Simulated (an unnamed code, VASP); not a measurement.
# What PBE and HSE06 cost for CuSi24O48

The system is a supercell of composition CuSi24O48 with a charge of +1 per cell. A run at the HSE06 level (73 atoms, 1×1×1 k mesh) needed 55 s in the unnamed code, on 8 threads of an Intel Xeon Platinum 8488C (Sapphire Rapids).

Cell: 73 atoms, edges of 10.042, 10.042 and 11.019 Å, angles of 90°, 90° and 120°, 13.18 Å³ per atom. Single points with forces, run with the unnamed code. Settings: no spin polarisation. Each one ran with 8 threads of an Intel Xeon Platinum 8488C (Sapphire Rapids).

| Method | Basis | k mesh | Gap (eV) | Largest force (eV/Å) | Wall time |
| --- | --- | --- | --- | --- | --- |
| PBE | PAW (an earlier set), 420 eV | 1×1×1 shifted | 3.77 | 0.020 | 8.4 s |
| r²SCAN | PAW (an earlier set), 500 eV | 1×1×1 | 3.59 | 0.289 | 8.7 s |
| HSE06 | PAW (an earlier set), 420 eV | 1×1×1 | 5.12 | 0.362 | 55 s |

No ratio to PBE is drawn for r²SCAN or HSE06, since the runs differ in settings.

The cell is the same as above. Single points with forces and stress, computed with VASP 6.6.1. Settings: a 1×1×1 k mesh; no spin polarisation.

| Method | Basis | Largest force (eV/Å) | Hardware | Notes |
| --- | --- | --- | --- | --- |
| PBE | PAW (Cu, O, Si), 520 eV | 0.045 | 1 MPI rank, Intel Xeon Platinum 8259CL (Cascade Lake) | also fields on a grid |
| r²SCAN | PAW (Cu, O, Si), 580 eV | 0.300 | 1 MPI rank, AMD EPYC (Zen 5) |  |
| r²SCAN | PAW (Cu, O, Si), 580 eV | 0.300 | 1 × NVIDIA H100 + 1 MPI rank, AMD EPYC 7R13 (Zen 3) |  |

The HSE06 run was launched with `dft run input.yaml --threads 8 --pin off --max-ram 19783MiB --backend cpu --events-out ev --progress --plain --runs-dir out`.

Each time is the wall time of a single run on a host shared with other jobs, which makes it rough. The times of the unnamed code are those of a development build of December 2026. Gaps lie between the cell's highest filled and lowest empty level on the k mesh. The 1×1×1 mesh is coarse, and a denser one would cost more. The results hold for the settings shown, and need not be converged.
